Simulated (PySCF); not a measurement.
# How long does CCSD(T) take for GaHOBr2?

GaHOBr2 (SMILES [OH][Ga]([Br])[Br]) has 5 atoms, and is taken here as neutral and with spin multiplicity 1. A run at the CCSD(T)/def2-SVP level (115 basis functions) needed 3.8 min in PySCF, on 1 thread of an Intel Xeon at 2.5 GHz (Skylake/Cascade Lake). Every run below took under ten minutes.

Neighbour distances: Ga–Br 2.25 to 2.27 Å, Ga–O 1.77 Å, O–H 0.96 Å. Single points, run with PySCF 2.14.0. Each one ran with 1 thread of an Intel Xeon at 2.5 GHz (Skylake/Cascade Lake).

| Method | Basis | Energy (hartree) | Correlation energy (hartree) | HOMO–LUMO gap (eV) | Dipole (D) | Wall time | Notes |
| --- | --- | --- | --- | --- | --- | --- | --- |
| PBE | def2-TZVP (181 functions) | −7148.03115 | – | 4.76 | 1.25 | 5.4 min | also forces |
| r²SCAN | 6-31G (92 functions) | −7147.89175 | – | 5.10 | 1.80 | 84 s | also forces |
| HF | def2-SVP (115 functions) | −7142.74485 | – | 13.47 | 1.50 | 54 s | also forces |
| B3LYP | 6-31G* (112 functions) | −7148.33082 | – | 6.23 | 1.42 | 1.7 min | also forces |
| PBE0 | def2-SVP (115 functions) | −7147.28132 | – | 7.00 | 1.40 | 98 s | also forces |
| CCSD(T) | def2-SVP (115 functions) | −7143.61293 | −0.86808 | – | – | 3.8 min | 28 frozen orbitals |

No ratio to PBE/def2-TZVP is drawn for the higher levels, since the runs differ in settings.

The CCSD(T)/def2-SVP run was launched with `OMP_NUM_THREADS=1 python calc.py`.

Each time is the wall time of a single run on a shared host, where other jobs can slow it. The results hold for the settings shown, and need not be converged.
